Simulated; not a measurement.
# CH5CaN at 2 levels of theory: results, times and hardware

CH5CaN (SMILES N[CH2][CaH]) has 8 atoms, and is taken here as neutral and with spin multiplicity 1. A run at the r²SCAN-D4/def2-SVP level (77 basis functions) took 5.4 s, on 1 thread of an AMD EPYC (Zen 3). Every run below took under ten seconds.

Neighbour distances include: Ca–C 2.37 Å, C–N 1.47 Å, Ca–H 1.87 Å, N–H 1.02 Å. Single points, run with an electronic-structure code. Each run used 1 thread of an AMD EPYC (Zen 3).

| Method | Basis | Energy (hartree) | Wall time | Notes |
| --- | --- | --- | --- | --- |
| r²SCAN-D4 | def2-SVP (77 functions) | −773.11895 | 5.4 s | no search from other starts |
| HF | STO-3G (28 functions) | −763.87318 | 0.84 s |  |

No cost ratio is given, since the runs differ in settings.

The r²SCAN-D4/def2-SVP run was launched with `dft run input.yaml --threads 1 --pin off --max-ram 2610MiB --events-out events.jsonl --progress --plain --runs-dir runs`.

Times are wall-clock times, each measured once on a host shared with other jobs, which makes it rough. The program was a development build of December 2026, and later builds may differ in speed. Unless noted, its times include a search for a lower state from other starts. The results hold for the settings shown, and need not be converged.
